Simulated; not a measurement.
# The cost of calculations on Be7O7

Be7O7 has 14 atoms, and is taken here with a charge of +1 and with spin multiplicity 2. A run at the PBE0-D4/def2-TZVP level (350 basis functions) needed 1.8 min, on 4 threads of an Arm Neoverse V2.

Neighbour distances: Be–O 1.43 Å. Single points, run with an electronic-structure code. Settings: def2-TZVP (350 functions); unrestricted; no search from other starts. Each one ran with 4 threads of an Arm Neoverse V2.

| Method | Energy (hartree) | Wall time | Notes |
| --- | --- | --- | --- |
| PBE-D4 | −629.84278 | 25 s | started from an earlier run |
| PBE0-D4 | −629.83146 | 1.8 min |  |

No cost ratio is given, since the runs differ in settings.

The PBE0-D4 run was launched with `dft run in.yaml --threads 4 --pin off --events-out ev --progress --plain --max-ram 4787MiB`.

Each time is the wall time of a single run on a shared host, where other jobs can slow it. The program was a development build of December 2026, and later builds may differ in speed. Results belong to these settings; their convergence is not shown here.
